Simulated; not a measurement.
# C4H5FOSe: results and run times by method

C4H5FOSe (SMILES FC1=COC[Se]C1) has 12 atoms, and is taken here as neutral and with spin multiplicity 1. A run at the r²SCAN-D4/def2-SVP level (141 basis functions) needed 2.5 s, on 4 threads of an Arm Neoverse V1.

Neighbour distances include: C–Se 1.97 to 1.98 Å, C–F 1.36 Å, C–O 1.36 to 1.38 Å, C–C 1.33 to 1.49 Å. Single points, computed with an electronic-structure code. Each run used 4 threads of an Arm Neoverse V1.
- r²SCAN-D4 (def2-SVP, 141 functions; no search from other starts): 2.5 s; energy −2731.29202 hartree
- HF (STO-3G, 53 functions): 0.26 s; energy −2697.94246 hartree

No cost ratio is given, since the runs differ in settings.

The r²SCAN-D4/def2-SVP run was launched with `dft run input.yaml --threads 4 --pin off --max-ram 7830MiB --events-out events.jsonl --progress --plain --runs-dir runs`.

Times are wall-clock times, each measured once on a shared host, where other jobs can slow it. The program was a development build of December 2026, and later builds may differ in speed. Unless noted, its times include a search for a lower state from other starts. Results belong to these settings; their convergence is not shown here.
